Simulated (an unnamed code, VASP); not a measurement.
# What PBE and HSE06 cost for LiAgGe

The system is a crystal of composition LiAgGe. A run at the HSE06 level (9 atoms, 2×2×4 k mesh) took 23 min in VASP, with 4 MPI ranks on an Intel Xeon Platinum 8375C (Ice Lake).

Starting cell: 9 atoms, space group P-62m, edges of 6.625, 6.625 and 3.907 Å, angles of 90°, 90° and 60°, 16.50 Å³ per atom. Relaxation of cell and atoms, run with the unnamed code. Further output: DOS, Bader charges, populations and fields on a grid. Settings: plane waves to 420 eV with PAW; a 6×6×9 k mesh; no spin polarisation; started from an earlier run; PBE. Result: relaxed volume 18.32 Å³/atom, no gap.

The cell is the same as at the start above. Single point with forces, stress and fields on a grid, run with VASP 6.6.1. Settings: plane waves to 650 eV with PAW (Ag, Ge_d, Li_sv); a 2×2×4 k mesh; no spin polarisation. HSE06 (PRECFOCK = Fast) took 23 min with 4 MPI ranks on an Intel Xeon Platinum 8375C (Ice Lake). Result: no gap, pressure 6.1 GPa, largest force 0.223 eV/Å.

The time of HSE06 includes a first step with PBE, which took 34 s.

Each step of the HSE06 run was launched with `mpirun -np 4 vasp_std > vasp.out`.

Times are wall-clock times, each measured once on a shared host, where other jobs can slow it. The unnamed code was a development build of December 2026. The 2×2×4 mesh is coarse, and a denser one would cost more. The results hold for the settings shown, and need not be converged.
